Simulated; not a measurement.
# C3H8AlClO at 3 levels of theory: results, times and hardware

C3H8AlClO has 14 atoms, and is taken here as neutral and with spin multiplicity 1. A run at the CCSD(T)/def2-SVP level (132 basis functions) took 27 s, on 2 threads of an Arm Neoverse V1. Every run below took under a minute.

Neighbour distances include: Al–Cl 2.57 Å, C–Cl 1.88 Å, Al–O 1.70 Å, Al–C 1.94 to 1.97 Å. Single points, computed with an electronic-structure code. Each run used 2 threads of an Arm Neoverse V1.

| Method | Basis | Energy (hartree) | Correlation energy (hartree) | Wall time | Notes |
| --- | --- | --- | --- | --- | --- |
| MP2 | def2-TZVPP (320 functions) | −895.72579 | −1.03013 | 12 s | 14 frozen orbitals |
| CCSD(T) | def2-SVP (132 functions) | −895.12419 | −0.89637 | 27 s | 14 frozen orbitals |

No cost ratio is given, since the runs differ in settings.

Another geometry was used too. Neighbour distances include: Al–Cl 2.32 Å, C–Cl 1.84 Å, Al–O 1.65 Å, Al–C 1.98 to 2.02 Å. Single point, computed with an electronic-structure code. Settings: def2-SVP (132 functions); no search from other starts. r²SCAN-D4 took 3.3 s on 2 threads of an Arm Neoverse V1. Result: energy −896.49668 hartree, HOMO–LUMO gap 5.71 eV.

The CCSD(T)/def2-SVP run was launched with `dft run input.yaml --threads 2 --pin off --max-ram 5220MiB --events-out events.jsonl --progress --plain --runs-dir runs`.

Times are wall-clock times, each measured once on a host shared with other jobs, which makes it rough. The times of the program are those of a development build of December 2026. Unless noted, its times include a search for a lower state from other starts. The results hold for the settings shown, and need not be converged.
